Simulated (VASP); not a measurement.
# CePd2Al3: results and run times by method

The system is a periodic cell of composition CePd2Al3. A run at the r²SCAN level (6 atoms, 3×3×3 k mesh) needed 3.2 min in VASP, with 1 MPI rank on an AMD EPYC 7R13 (Zen 3). Every run below took under five minutes.

Cell: 6 atoms, space group P1, edges of 4.191, 5.541 and 5.468 Å, angles of 120.7°, 90.1° and 90.6°, 18.20 Å³ per atom. Single points with forces and stress, computed with VASP 6.6.1. Settings: a 3×3×3 k mesh; no spin polarisation.
- PBE (plane waves to 500 eV with PAW (Al, Ce, Pd)): 86 s with 1 MPI rank on an Intel Xeon (Emerald Rapids); no gap, pressure 1.3 GPa, largest force 0.698 eV/Å
- r²SCAN (plane waves to 520 eV with PAW (Al, Ce, Pd); also fields on a grid): 3.2 min with 1 MPI rank on an AMD EPYC 7R13 (Zen 3); no gap, pressure −0.9 GPa, largest force 0.701 eV/Å

No ratio is drawn from the two times, since the runs differ in hardware and settings. The forces show that the atoms are well away from equilibrium. The time of r²SCAN includes a first step with PBE, which took 44 s.

Each step of the r²SCAN run was launched with `mpirun -np 1 vasp_std > vasp.out`.

Each time is the wall time of a single run on a shared host, where other jobs can slow it. The 3×3×3 mesh is coarse, and a denser one would cost more. Results belong to these settings; their convergence is not shown here.
